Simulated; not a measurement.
# What PBE and HSE06 cost for TiTaN2

The system is a crystal of composition TiTaN2. A run at the HSE06 level (4 atoms, 5×5×3 k mesh) finished in 37 s, on 8 threads of an Arm Neoverse N1. Every run below took under a minute.

Cell: 4 atoms, space group P4/mmm, edges of 3.077, 3.077 and 4.334 Å, angles of 90°, 10.26 Å³ per atom. Single points with forces and stress, computed with an electronic-structure code. Settings: no spin polarisation.
- PBE (plane waves to 420 eV with PAW; 9×9×6 mesh): 3.2 s on 2 threads of an Intel Xeon at 2.7 GHz; no gap, pressure −1.1 GPa
- r²SCAN (plane waves to 500 eV with PAW; 14×14×10 mesh): 17 s on 1 thread of an Intel Xeon Platinum 8581C (Emerald Rapids); no gap, pressure −5.1 GPa
- HSE06 (plane waves to 1320 eV with PAW (JTH); 5×5×3 mesh): 37 s on 8 threads of an Arm Neoverse N1; no gap, pressure −9.2 GPa
- PBE0 (plane waves to 1034 eV with norm-conserving potentials; 5×5×3 mesh): 18 s on 8 threads of an Arm Neoverse N1; no gap, pressure −8.2 GPa

No ratio to PBE is drawn for r²SCAN, HSE06 or PBE0, since the runs differ in hardware and settings.

The HSE06 run was launched with `dft run input.yaml --threads 8 --pin off --max-ram 65536MiB --backend cpu --events-out ev --progress --plain --runs-dir out`.

Times are wall-clock times, each measured once, in some cases on a host shared with other jobs. The program was a development build of December 2026, and later builds may differ in speed. The 5×5×3 mesh is coarse, and a denser one would cost more. Results belong to these settings; their convergence is not shown here.
